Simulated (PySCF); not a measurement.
# What TPSS and CAM-B3LYP cost for PbH2OCl3

PbH2OCl3 has 7 atoms, and is taken here with a charge of −1 and with spin multiplicity 1. A run at the CAM-B3LYP level (104 basis functions) took 7.4 s in PySCF, on 2 threads of an Arm Neoverse V1, building on an earlier run.

Neighbour distances: Pb–Cl 2.57 to 2.58 Å, O–H 0.96 Å. No bond of normal length joins PbCl3 and H2O, which come within 3.18 Å. Single points with forces, run with PySCF 2.14.0. Settings: Pb def2-SVP with ECP60, Cl def2-SVP, O def2-SVP, H def2-SVP (104 functions); density fitting; started from an earlier run. Each run used 2 threads of an Arm Neoverse V1.
- TPSS: 7.4 s; energy −1649.66442 hartree, HOMO–LUMO gap 4.19 eV
- CAM-B3LYP: 7.4 s; energy −1649.62334 hartree, HOMO–LUMO gap 7.80 eV

No ratio is drawn from the two times, because of a start from an earlier run.

The CAM-B3LYP run was launched with `OMP_NUM_THREADS=2 python run.py`.

Each time is the wall time of a single run on a host shared with other jobs, which makes it rough. The results hold for the settings shown, and need not be converged.
